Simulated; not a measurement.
# Timings for C4H3N3O: r²SCAN and PBE0

C4H3N3O (SMILES O=Cc1ncncn1) has 11 atoms, and is taken here as neutral and with spin multiplicity 3, which need not be its ground state. A run at the PBE0/def2-SVPD level (187 basis functions) took 7.5 s, on 2 threads of an Intel Xeon Platinum 8559C (Emerald Rapids). Every run below took under ten seconds.

Neighbour distances: C–O 1.20 Å, C–N 1.33 to 1.34 Å, C–C 1.51 Å, C–H 1.10 to 1.12 Å. Single point, run with an electronic-structure code. Settings: def2-SVPD (187 functions); unrestricted. PBE0 took 7.5 s on 2 threads of an Intel Xeon Platinum 8559C (Emerald Rapids). Result: energy −392.87359 hartree.

Another geometry was used too. Neighbour distances: C–O 1.19 Å, C–N 1.32 to 1.33 Å, C–C 1.50 Å, C–H 1.08 to 1.11 Å. Single point, computed with an electronic-structure code. Settings: def2-SVP (127 functions); unrestricted; no search from other starts. r²SCAN-D4 took 3.0 s on 2 threads of an Intel Xeon Platinum 8559C (Emerald Rapids). Result: energy −393.08644 hartree.

The PBE0/def2-SVPD run was launched with `dft run input.yaml --threads 2 --pin off --max-ram 4350MiB --events-out events.jsonl --progress --plain --runs-dir runs`.

Each time is the wall time of a single run on a host shared with other jobs, which makes it rough. The times of the program are those of a development build of December 2026. Unless noted, its times include a search for a lower state from other starts. Results belong to these settings; their convergence is not shown here.
